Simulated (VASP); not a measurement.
# Timings for Ta4Sn4NO13: PBE and r²SCAN

The system is a supercell of composition Ta4Sn4NO13 with a charge of −1 per cell. A run at the r²SCAN level (22 atoms, 3×3×3 k mesh) took 11 min in VASP, with 1 MPI rank on an Intel Xeon Platinum 8488C (Sapphire Rapids).

Cell: 22 atoms, edges of 7.403 Å, angles of 60°, 13.04 Å³ per atom. Single points with forces and stress, computed with VASP 6.6.1. Settings: a 3×3×3 k mesh; no spin polarisation. Each run used 1 MPI rank on an Intel Xeon Platinum 8488C (Sapphire Rapids).
- PBE (plane waves to 520 eV with PAW (N, O, Sn_d, Ta_pv)): 2.9 min; largest force 0.067 eV/Å
- r²SCAN (plane waves to 580 eV with PAW (N, O, Sn_d, Ta_pv); also field gradients): 11 min; largest force 0.090 eV/Å

No cost ratio is given, since the runs differ in settings. The time of r²SCAN includes a first step with PBE, which took 3.2 min.

Each step of the r²SCAN run was launched with `mpirun -np 1 vasp_std > vasp.out`.

Each time is the wall time of a single run on a host shared with other jobs, which makes it rough. Results belong to these settings; their convergence is not shown here.
